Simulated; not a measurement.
# What r²SCAN and CCSD(T) cost for Si4H9F

Si4H9F (SMILES F[SiH2][SiH]([SiH3])[SiH3]) has 14 atoms, and is taken here as neutral and with spin multiplicity 1. A run at the CCSD(T)/def2-SVP level (131 basis functions) finished in 18 s, on 2 threads of an Arm Neoverse V2. Every run below took under a minute.

Neighbour distances: Si–Si 2.36 Å, Si–F 1.64 Å, Si–H 1.49 to 1.50 Å. Single points, computed with an electronic-structure code. Hardware for each run: 2 threads of an Arm Neoverse V2.

| Method | Basis | Energy (hartree) | Correlation energy (hartree) | Wall time | Notes |
| --- | --- | --- | --- | --- | --- |
| MP2 | def2-TZVPP (325 functions) | −1261.30510 | −0.75348 | 13 s | 21 frozen orbitals |
| CCSD(T) | def2-SVP (131 functions) | −1260.69519 | −0.68701 | 18 s | 21 frozen orbitals |

No ratio is drawn from the two times, since the runs differ in settings.

Another geometry was used too. Neighbour distances: Si–Si 2.32 to 2.33 Å, Si–F 1.62 Å, Si–H 1.46 to 1.49 Å. Single point, computed with an electronic-structure code. Settings: def2-SVP (131 functions); no search from other starts. r²SCAN-D4 took 3.0 s on 2 threads of an Arm Neoverse V2. Result: energy −1262.66569 hartree, HOMO–LUMO gap 5.89 eV.

The CCSD(T)/def2-SVP run was launched with `dft run input.yaml --threads 2 --pin off --max-ram 5220MiB --events-out events.jsonl --progress --plain --runs-dir runs`.

Times are wall-clock times, each measured once on a shared host, where other jobs can slow it. The program was a development build of December 2026, and later builds may differ in speed. Unless noted, its times include a search for a lower state from other starts. The results hold for the settings shown, and need not be converged.
